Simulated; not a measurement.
# Timings for Zn10Ga6P6S10: r²SCAN and HSE06

The system is an interface cell of composition Zn10Ga6P6S10. A run at the HSE06 level (32 atoms, 4×3×1 k mesh) needed 69 s, on one NVIDIA H100 GPU and 4 threads of an AMD EPYC 7R13 (Zen 3). Every run below took under five minutes.

Cell: 32 atoms, edges of 3.787, 5.356 and 30.597 Å, angles of 90°. Single points with forces, populations and analysis of states, computed with an electronic-structure code. Settings: a 4×3×1 k mesh; no spin polarisation. Each run used one NVIDIA H100 GPU and 4 threads of an AMD EPYC 7R13 (Zen 3).

| Method | Basis | Gap (eV) | Largest force (eV/Å) | Wall time |
| --- | --- | --- | --- | --- |
| r²SCAN | PAW, 500 eV | 2.01 | 0.087 | 7.4 s |
| HSE06 | PAW, 420 eV | 2.49 | 0.186 | 69 s |

No cost ratio is given, since the runs differ in settings.

The HSE06 run was launched with `dft run in.yaml --threads 4 --pin off --max-ram 42750MiB --runs-dir r --events-out ev --progress --plain --backend cuda --devices 0, --max-vram 37GiB`.

Each time is the wall time of a single run on a host shared with other jobs, which makes it rough. Other jobs may have used the GPU too. The program was a development build of December 2026, and later builds may differ in speed. Gaps lie between the cell's highest filled and lowest empty level on the k mesh. Results belong to these settings; their convergence is not shown here.
